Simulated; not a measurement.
# In47P48: results and run times by method

The system is a supercell of composition In47P48 with a charge of −3 per cell. A run at the HSE06 level (95 atoms, 1×1×1 shifted k mesh) took 2.6 min, on one NVIDIA H100 GPU and 4 threads of an AMD EPYC 7R13 (Zen 3). Every run below took under five minutes.

Cell: 95 atoms, edges of 12.447, 14.373 and 13.616 Å, angles of 90°, 25.64 Å³ per atom. Single point with forces, populations, fields on a grid and analysis of states, run with an electronic-structure code. Settings: plane waves to 420 eV with PAW; a 1×1×1 shifted k mesh; no spin polarisation; symmetry off. HSE06 took 2.6 min on one NVIDIA H100 GPU and 4 threads of an AMD EPYC 7R13 (Zen 3). Result: gap 2.16 eV, largest force 0.246 eV/Å.

Starting cell: 95 atoms, edges of 12.447, 14.373 and 13.616 Å, angles of 90°, 25.64 Å³ per atom. Its atoms' positions may differ from those above. Relaxation of the atoms, run with an electronic-structure code. Further output: populations and fields on a grid. Settings: plane waves to 420 eV with PAW; a 1×1×1 shifted k mesh; no spin polarisation; symmetry off. PBEsol took 29 s on one NVIDIA H100 GPU and 4 threads of an AMD EPYC 7R13 (Zen 3). Result: gap 1.42 eV.

The HSE06 run was launched with `dft run in.yaml --threads 4 --pin off --max-ram 61750MiB --runs-dir r --events-out ev --progress --plain --backend cuda --devices 0, --max-vram 37GiB`.

Times are wall-clock times, each measured once on a host shared with other jobs, which makes it rough. Other jobs may have used the GPU too. The times of the program are those of a development build of December 2026. Gaps lie between the cell's highest filled and lowest empty level on the k mesh. Results belong to these settings; their convergence is not shown here.
